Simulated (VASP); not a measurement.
# Timings for C13O: PBE and r²SCAN

The system is a slab of composition C13O. A run at the r²SCAN+rVV10 level (14 atoms, 6×6×1 k mesh) needed 22 min in VASP, with 1 MPI rank on an Intel Xeon 6975P-C (Granite Rapids).

Cell: 14 atoms, edges of 4.261, 4.261 and 21.350 Å, angles of 90°, 90° and 120°. Single point with forces and stress, run with VASP 6.6.1. Settings: plane waves to 1000 eV with PAW (C_h, O_h); a 6×6×1 k mesh; no spin polarisation. PBE-D3(BJ) took 31 min with 1 MPI rank on an Intel Xeon. Result: no gap, largest force 0.042 eV/Å.

Cell: 14 atoms, edges of 4.261, 4.261 and 21.350 Å, angles of 90°, 90° and 120°. Its atoms' positions may differ from those above. Single point with forces and stress, computed with VASP 6.6.1. Settings: plane waves to 520 eV with PAW (C, O); a 6×6×1 k mesh; no spin polarisation. r²SCAN+rVV10 took 22 min with 1 MPI rank on an Intel Xeon 6975P-C (Granite Rapids). Result: no gap, largest force 5.908 eV/Å.

The forces show that the atoms are well away from equilibrium. The time of r²SCAN+rVV10 includes a first step with PBE, which took 4.3 min.

Each step of the r²SCAN+rVV10 run was launched with `mpirun -np 1 vasp_std > vasp.out`.

Each time is the wall time of a single run on a host shared with other jobs, which makes it rough. Results belong to these settings; their convergence is not shown here.
